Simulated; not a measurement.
# HfWSi3: results and run times by method

The system is a crystal of composition HfWSi3. A run at the r²SCAN level (5 atoms, 14×14×14 k mesh) needed 1.9 min, on 1 thread of an Intel Xeon Platinum 8259CL (Cascade Lake). Every run below took under five minutes.

Cell: 5 atoms, space group I4mm, edges of 7.800 Å, angles of 156.3°, 156.3° and 33.8°, 15.32 Å³ per atom. Single points with forces and stress, run with an electronic-structure code. Settings: a 14×14×14 k mesh; no spin polarisation. Each one ran with 1 thread of an Intel Xeon Platinum 8259CL (Cascade Lake).
- PBE (plane waves to 420 eV with PAW; also bands on a path, DOS, Bader charges, populations and fields on a grid): 4.4 min; no gap, pressure 0.0 GPa, largest force 0.010 eV/Å
- r²SCAN (plane waves to 500 eV with PAW): 1.9 min; no gap, pressure −3.3 GPa, largest force 0.230 eV/Å

No ratio is drawn from the two times, since the runs differ in settings.

The r²SCAN run was launched with `dft run input.yaml --threads 1 --pin off --max-ram 2560MiB --backend cpu --events-out ev --progress --plain --runs-dir out`.

Times are wall-clock times, each measured once on a shared host, where other jobs can slow it. The times of the program are those of a development build of December 2026. Results belong to these settings; their convergence is not shown here.
